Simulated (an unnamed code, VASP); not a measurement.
# EuRu at 3 levels of theory: results, times and hardware

The system is a crystal of composition EuRu. A run at the HSE06 level (2 atoms, 6×6×6 k mesh) needed 5.9 min in the unnamed code, on 2 threads of an Arm Neoverse V2, building on an earlier run.

Cell: 2 atoms, space group Pm-3m, edges of 3.521 Å, angles of 90°, 21.82 Å³ per atom. Single points with forces, stress and populations, computed with the unnamed code. Settings: plane waves to 420 eV with PAW. Hardware for each run: 2 threads of an Arm Neoverse V2.

| Method | k mesh | Gap (eV) | Pressure (GPa) | Net moment (μB) | Wall time | Notes |
| --- | --- | --- | --- | --- | --- | --- |
| PBE+U | 8×8×8 | none | −6.2 | – | 4.7 s | U = 6 eV on Eu; no spin polarisation |
| HSE06 | 6×6×6 | none | −7.1 | 5.97 | 5.9 min | spin-polarised; started from an earlier run; also fields on a grid |

No ratio is drawn from the two times, since the runs differ in settings.

Another cell: 2 atoms, space group Pm-3m, edges of 3.490 Å, angles of 90°, 21.26 Å³ per atom. Single point with populations and fields on a grid, computed with VASP 6.6.1. Settings: plane waves to 800 eV with PAW (Eu, Ru_pv); a 10×10×10 k mesh; spin-polarised; r²SCAN with 1 MPI rank on an Intel Xeon 6975P-C (Granite Rapids). Result: no gap, pressure −2.8 GPa, net moment 5.83 μB.

The HSE06 run was launched with `dft run input.yaml --threads 2 --pin off --max-ram 2662MiB --backend cpu --events-out ev --progress --plain --runs-dir out`.

Times are wall-clock times, each measured once on a host shared with other jobs, which makes it rough. The times of the unnamed code are those of a development build of December 2026. With spin, its times can include a search for a lower state. The results hold for the settings shown, and need not be converged.
